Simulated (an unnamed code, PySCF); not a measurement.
# How long does CCSD(T) take for GeSiH3OCl3?

GeSiH3OCl3 (SMILES [SiH3][O][Ge]([Cl])([Cl])[Cl]) has 9 atoms, and is taken here as neutral and with spin multiplicity 1. A run at the CCSD(T)/def2-SVP level (133 basis functions) took 13 s in the unnamed code, on 4 threads of an Intel Xeon Platinum 8259CL (Cascade Lake).

Neighbour distances: Ge–Cl 2.11 to 2.12 Å, Ge–O 1.73 Å, Si–O 1.65 Å, Si–H 1.48 Å. Single points, run with the unnamed code. Hardware for each run: 4 threads of an Intel Xeon Platinum 8259CL (Cascade Lake).

| Method | Basis | Energy (hartree) | Correlation energy (hartree) | HOMO–LUMO gap (eV) | Dipole (D) | Wall time | Notes |
| --- | --- | --- | --- | --- | --- | --- | --- |
| LDA | def2-TZVPP (289 functions) | −3815.08309 | – | 4.86 | – | 2.7 s |  |
| BLYP-D4 | def2-TZVPP (289 functions) | −3824.45797 | – | 5.04 | – | 3.2 s |  |
| B97M-V | def2-TZVPP (289 functions) | −3823.57129 | – | 5.89 | – | 12 s |  |
| r²SCAN-D4 | def2-TZVPP (289 functions) | −3824.25415 | – | 5.72 | 0.93 | 7.5 s | also forces |
| HSE06-D4 | def2-TZVPP (289 functions) | −3823.46851 | – | 6.78 | – | 8.0 s |  |
| LC-ωPBE | def2-TZVPP (289 functions) | −3823.62211 | – | 12.70 | – | 5.5 s |  |
| PBE0-D4 | def2-TZVPP (289 functions) | −3823.50113 | – | 7.56 | – | 8.0 s |  |
| PBE-QIDH | def2-TZVPP (289 functions) | −3822.82796 | – | – | – | 11 s | 30 frozen orbitals |
| MP2 | def2-TZVPP (289 functions) | −3820.87355 | −1.16267 | – | – | 8.0 s | 30 frozen orbitals |
| RPA@PBE | def2-TZVPP (289 functions) | −3821.49003 | −1.87688 | – | – | 7.5 s | 30 frozen orbitals |
| CCSD(T) | def2-SVP (133 functions) | −3819.72884 | −0.96658 | – | – | 13 s | 30 frozen orbitals |

On like hardware and at like settings, PBE-QIDH/def2-TZVPP took about 4.1 times as long as LDA/def2-TZVPP, MP2/def2-TZVPP about 3.0 times and RPA@PBE/def2-TZVPP about 2.8 times. No ratio to LDA/def2-TZVPP is drawn for r²SCAN-D4/def2-TZVPP or CCSD(T)/def2-SVP, since the runs differ in settings.

Neighbour distances: Ge–Cl 2.11 to 2.12 Å, Ge–O 1.73 Å, Si–O 1.65 Å, Si–H 1.48 Å. Single points, computed with PySCF 2.14.0. Settings: density fitting. Each run used 2 threads of an Arm Neoverse V1.

| Method | Basis | Energy (hartree) | Correlation energy (hartree) | HOMO–LUMO gap (eV) | Dipole (D) | Notes |
| --- | --- | --- | --- | --- | --- | --- |
| PBE-D4 | def2-TZVPP (289 functions) | −3823.30549 | – | 5.08 | 0.89 |  |
| r²SCAN-D4 | def2-TZVPP (289 functions) | −3824.25437 | – | 5.71 | 0.93 |  |
| B3LYP-D4 | def2-TZVPP (289 functions) | −3824.53673 | – | 7.02 | 0.93 |  |
| B2PLYP | def2-TZVPP (289 functions) | −3823.48818 | – | – | – | 30 frozen orbitals |
| MP2 | def2-TZVPP (289 functions) | −3820.87327 | −1.16248 | – | – | 30 frozen orbitals |
| CCSD(T) | def2-SVP (133 functions) | −3819.73025 | −0.96809 | – | – | 30 frozen orbitals |

The CCSD(T)/def2-SVP (unnamed code) run was launched with `dft run in.yaml --threads 4 --pin off --events-out ev --progress --plain --max-ram 11315MiB`.

Each time is the wall time of a single run on a host shared with other jobs, which makes it rough. The unnamed code was a development build of December 2026, and later builds may differ in speed. Unless noted, its times include a search for a lower state from other starts. The results hold for the settings shown, and need not be converged.
